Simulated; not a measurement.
# What PBEsol and r²SCAN cost for Pb8Se5S3

The system is a periodic cell of composition Pb8Se5S3. A run at the r²SCAN level (64 atoms, 1×1×1 shifted k mesh) needed 11 s, on one NVIDIA H100 GPU and 4 threads of an AMD EPYC 7R13 (Zen 3).

Cell: 64 atoms, space group P1, edges of 12.051 Å, angles of 90°, 27.35 Å³ per atom. Single point with forces, populations and analysis of states, run with an electronic-structure code. Settings: plane waves to 500 eV with PAW; a 1×1×1 shifted k mesh; no spin polarisation; symmetry off. r²SCAN took 11 s on one NVIDIA H100 GPU and 4 threads of an AMD EPYC 7R13 (Zen 3). Result: gap 1.67 eV, largest force 0.028 eV/Å.

Starting cell: 64 atoms, space group P1, edges of 12.048 Å, angles of 90°, 27.33 Å³ per atom. Relaxation of the atoms and part of the cell, run with an electronic-structure code. Further output: populations. Settings: plane waves to 420 eV with PAW; a 1×1×1 shifted k mesh; no spin polarisation; symmetry off. PBEsol took 9.4 s on one NVIDIA H100 GPU and 4 threads of an AMD EPYC 7R13 (Zen 3). Result: relaxed volume 27.35 Å³/atom, gap 1.39 eV.

The r²SCAN run was launched with `dft run in.yaml --threads 4 --pin off --max-ram 42750MiB --runs-dir r --events-out ev --progress --plain --backend cuda --devices 0, --max-vram 37GiB`.

Each time is the wall time of a single run on a host shared with other jobs, which makes it rough. Other jobs may have used the GPU too. The times of the program are those of a development build of December 2026. Gaps are read on the k mesh, which can miss the band edges. The results hold for the settings shown, and need not be converged.
